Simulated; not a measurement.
# The cost of calculations on GaNOF

GaNOF (SMILES O=[N][Ga][F]) has 4 atoms, and is taken here as neutral and with spin multiplicity 2. A run at the r²SCAN-D4/def2-SVP level (74 basis functions) finished in 2.0 s, on 1 thread of an Intel Xeon 6975P-C (Granite Rapids).

Neighbour distances: Ga–F 1.79 Å, Ga–N 2.20 Å, N–O 1.18 Å. Single points, run with an electronic-structure code. Settings: unrestricted. Each one ran with 1 thread of an Intel Xeon 6975P-C (Granite Rapids).

| Method | Basis | Energy (hartree) | Wall time | Notes |
| --- | --- | --- | --- | --- |
| r²SCAN-D4 | def2-SVP (74 functions) | −2154.08798 | 2.0 s | no search from other starts |
| HF | STO-3G (33 functions) | −2126.49082 | 6.3 s |  |

No cost ratio is given, since the runs differ in settings. ⟨S²⟩ of the unrestricted determinant reaches 2.09, against 0.75 for a pure spin state.

The r²SCAN-D4/def2-SVP run was launched with `dft run input.yaml --threads 1 --pin off --max-ram 2610MiB --events-out events.jsonl --progress --plain --runs-dir runs`.

Each time is the wall time of a single run on a shared host, where other jobs can slow it. The program was a development build of December 2026, and later builds may differ in speed. Unless noted, its times include a search for a lower state from other starts. The results hold for the settings shown, and need not be converged.
